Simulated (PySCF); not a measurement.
# C6H7F3O at 2 levels of theory: results, times and hardware

C6H7F3O (SMILES FC1CCCC2(F)OC12F) has 17 atoms, and is taken here as neutral and with spin multiplicity 1. An NMR calculation at the PBE0/pcSseg-1 level (205 basis functions) took 87 s in PySCF, on 1 thread of an Intel Xeon at 2.5 GHz. Every run below took under five minutes.

Neighbour distances: C–F 1.35 to 1.36 Å, C–O 1.39 to 1.41 Å, C–C 1.44 to 1.58 Å, C–H 1.10 Å. TDDFT calculation with polarisability, computed with PySCF 2.14.0 (with in-house routines). Settings: def2-SVPD (268 functions); density fitting; continuum solvent, tetrahydrofuran. CAM-B3LYP (6 singlets) took 2.9 min on 1 thread of an Intel Xeon at 2.5 GHz. Result: lowest singlet excitation 7.34 eV, HOMO–LUMO gap 10.63 eV.

The geometry is the same as above. NMR calculation, run with PySCF 2.14.0 (with in-house routines). Settings: pcSseg-1 (205 functions); density fitting; continuum solvent, tetrahydrofuran. PBE0 took 87 s on 1 thread of an Intel Xeon at 2.5 GHz. Result: mean C shielding 126.3 ppm, mean H shielding 28.53 ppm, HOMO–LUMO gap 8.90 eV.

Times are wall-clock times, each measured once on a host shared with other jobs, which makes it rough. Results belong to these settings; their convergence is not shown here.
